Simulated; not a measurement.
# C28H16O7 at 2 levels of theory: results, times and hardware

C28H16O7 (SMILES c1coc(-c2ccc(-c3ccc(-c4ccc(-c5ccc(-c6ccc(-c7ccco7)o6)o5)o4)o3)o2)c1) has 51 atoms, and is taken here as neutral and with spin multiplicity 3, which need not be its ground state. A run at the PBE0-D4/def2-SVP level (570 basis functions) finished in 8.5 s, on one NVIDIA H100 GPU and 2 threads of an AMD EPYC 7R13 (Zen 3).

Neighbour distances: C–O 1.36 to 1.37 Å, C–C 1.38 to 1.44 Å, C–H 1.09 to 1.10 Å. Single points, run with an electronic-structure code. Settings: def2-SVP (570 functions); unrestricted; no search from other starts; density fitting. Each run used one NVIDIA H100 GPU and 2 threads of an AMD EPYC 7R13 (Zen 3).

| Method | Energy (hartree) | Wall time | Notes |
| --- | --- | --- | --- |
| PBE-D4 | −1600.10246 | 6.0 s | started from an earlier run |
| PBE0-D4 | −1600.12126 | 8.5 s |  |

No cost ratio is given, since the runs differ in settings.

The PBE0-D4 run was launched with `dft run in.yaml --threads 2 --pin off --events-out ev --progress --plain --max-ram 22528MiB --backend cuda --devices 0, --max-vram 18GiB`.

Each time is the wall time of a single run on a shared host, where other jobs can slow it. Other jobs may have used the GPU too. The program was a development build of December 2026, and later builds may differ in speed. The results hold for the settings shown, and need not be converged.
